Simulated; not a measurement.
# Sr4SeS3: results and run times by method

The system is a crystal of composition Sr4SeS3. A run at the HSE06 level (8 atoms, 4×4×2 k mesh) needed 3.2 min, on 4 threads of an Arm Neoverse V1. Every run below took under five minutes.

Cell: 8 atoms, space group C2/m, edges of 7.472, 7.472 and 7.476 Å, angles of 99.6°, 99.6° and 33.6°, 28.40 Å³ per atom. Single points with forces, stress and bands on a path, run with an electronic-structure code. Settings: no spin polarisation. Each one ran with 4 threads of an Arm Neoverse V1.

| Method | Basis | k mesh | Gap (eV) | Pressure (GPa) | Largest force (eV/Å) | Wall time | Notes |
| --- | --- | --- | --- | --- | --- | --- | --- |
| PBE | PAW, 420 eV | 6×6×4 | 2.38 | 0.3 | 0.024 | 17 s |  |
| r²SCAN | PAW, 500 eV | 6×6×4 | 2.80 | 0.0 | 0.005 | 30 s | also fields on a grid |
| HSE06 | PAW, 420 eV | 4×4×2 | 3.30 | −0.2 | 0.017 | 3.2 min |  |
| PBE0 | PAW, 420 eV | 4×4×2 | 3.99 | −0.2 | 0.018 | 3.0 min |  |

No ratio to PBE is drawn for r²SCAN, HSE06 or PBE0, since the runs differ in settings.

Starting cell: 8 atoms, space group C2/m, edges of 7.490, 7.490 and 7.495 Å, angles of 99.6°, 99.6° and 33.6°, 28.61 Å³ per atom. Relaxation of cell and atoms, run with an electronic-structure code. Further output: fields on a grid. Settings: plane waves to 500 eV with PAW; a 6×6×4 k mesh; no spin polarisation. r²SCAN took 99 s on 4 threads of an Arm Neoverse V1. Result: relaxed volume 28.40 Å³/atom, gap 2.80 eV.

The HSE06 run was launched with `dft run input.yaml --threads 4 --pin off --max-ram 5529MiB --backend cpu --events-out ev --progress --plain --runs-dir out`.

Each time is the wall time of a single run on a shared host, where other jobs can slow it. The times of the program are those of a development build of December 2026. Gaps are read on the k mesh, which can miss the band edges. The results hold for the settings shown, and need not be converged.
